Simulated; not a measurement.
# AlGeSiH4 at 4 levels of theory: results, times and hardware

AlGeSiH4 (SMILES [Al][GeH][SiH3]) has 7 atoms, and is taken here as neutral and with spin multiplicity 2. A run at the CCSD(T)/def2-SVP level (88 basis functions) finished in 9.9 s, on 2 threads of an Arm Neoverse V2.

Neighbour distances: Ge–Si 2.50 Å, Al–Ge 2.44 Å, Ge–H 1.69 Å, Si–H 1.50 to 1.51 Å. Single points, computed with an electronic-structure code. Settings: unrestricted. Hardware for each run: 2 threads of an Arm Neoverse V2.

| Method | Basis | Energy (hartree) | Correlation energy (hartree) | Dipole (D) | Wall time | Notes |
| --- | --- | --- | --- | --- | --- | --- |
| PBE0 | def2-TZVPD (176 functions) | −2610.80436 | – | 1.18 | 9.9 s | also forces |
| MP2 | def2-TZVPP (188 functions) | −2608.94774 | −0.43428 | – | 8.1 s | 19 frozen orbitals |
| CCSD(T) | def2-SVP (88 functions) | −2608.48762 | −0.42886 | – | 9.9 s | 19 frozen orbitals |

No ratio to PBE0/def2-TZVPD is drawn for MP2/def2-TZVPP or CCSD(T)/def2-SVP, since the runs differ in settings.

Another geometry was used too. Neighbour distances: Ge–Si 2.43 Å, Al–Ge 2.42 Å, Ge–H 1.77 Å, Si–H 1.47 to 1.49 Å. Single point, run with an electronic-structure code. Settings: def2-SVP (88 functions); unrestricted; no search from other starts. r²SCAN-D4 took 3.9 s on 2 threads of an Arm Neoverse V2. Result: energy −2610.78927 hartree.

The CCSD(T)/def2-SVP run was launched with `dft run input.yaml --threads 2 --pin off --max-ram 4350MiB --events-out events.jsonl --progress --plain --runs-dir runs`.

Each time is the wall time of a single run on a shared host, where other jobs can slow it. The program was a development build of December 2026, and later builds may differ in speed. Unless noted, its times include a search for a lower state from other starts. The results hold for the settings shown, and need not be converged.
